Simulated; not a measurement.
# Timings for SnSi2NH6F: HF and r²SCAN

SnSi2NH6F (SMILES F[SiH]([SnH])N[SiH3]) has 11 atoms, and is taken here as neutral and with spin multiplicity 1. A run at the r²SCAN-D4/def2-SVP level (120 basis functions) finished in 3.0 s, on 2 threads of an Arm Neoverse V1.

Neighbour distances include: Sn–Si 2.61 Å, Si–F 1.63 Å, Si–N 1.71 to 1.76 Å, Sn–H 1.79 Å. Single points, run with an electronic-structure code. Each one ran with 2 threads of an Arm Neoverse V1.
- r²SCAN-D4 (def2-SVP, 120 functions; no search from other starts; core potential): 3.0 s; energy −951.20862 hartree, HOMO–LUMO gap 2.19 eV
- HF (STO-3G, 61 functions): 0.66 s; energy −6689.78726 hartree

No ratio is drawn from the two times, since the runs differ in settings.

The r²SCAN-D4/def2-SVP run was launched with `dft run input.yaml --threads 2 --pin off --max-ram 5220MiB --events-out events.jsonl --progress --plain --runs-dir runs`.

Times are wall-clock times, each measured once on a host shared with other jobs, which makes it rough. The program was a development build of December 2026, and later builds may differ in speed. Unless noted, its times include a search for a lower state from other starts. The results hold for the settings shown, and need not be converged.
